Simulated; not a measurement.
# CH10OSi4 at 3 levels of theory: results, times and hardware

CH10OSi4 (SMILES O=C[SiH2][SiH]([SiH3])[SiH3]) has 16 atoms, and is taken here as neutral and with spin multiplicity 1. A run at the CCSD(T)/def2-SVP level (150 basis functions) took 36 s, on 2 threads of an Arm Neoverse V2. Every run below took under a minute.

Neighbour distances include: Si–Si 2.35 to 2.36 Å, Si–C 1.95 Å, C–O 1.22 Å, Si–H 1.50 to 1.51 Å. Single points, run with an electronic-structure code. Each one ran with 2 threads of an Arm Neoverse V2.

| Method | Basis | Energy (hartree) | Correlation energy (hartree) | Wall time | Notes |
| --- | --- | --- | --- | --- | --- |
| MP2 | def2-TZVPP (370 functions) | −1275.22830 | −0.89048 | 20 s | 22 frozen orbitals |
| CCSD(T) | def2-SVP (150 functions) | −1274.62688 | −0.83276 | 36 s | 22 frozen orbitals |

No cost ratio is given, since the runs differ in settings.

Another geometry was used too. Neighbour distances include: Si–Si 2.32 to 2.34 Å, Si–C 1.92 Å, C–O 1.21 Å, Si–H 1.46 to 1.49 Å. Single point, computed with an electronic-structure code. Settings: def2-SVP (150 functions); no search from other starts. r²SCAN-D4 took 4.2 s on 2 threads of an Arm Neoverse V2. Result: energy −1276.65543 hartree, HOMO–LUMO gap 3.38 eV.

The CCSD(T)/def2-SVP run was launched with `dft run input.yaml --threads 2 --pin off --max-ram 5220MiB --events-out events.jsonl --progress --plain --runs-dir runs`.

Times are wall-clock times, each measured once on a shared host, where other jobs can slow it. The program was a development build of December 2026, and later builds may differ in speed. Unless noted, its times include a search for a lower state from other starts. Results belong to these settings; their convergence is not shown here.
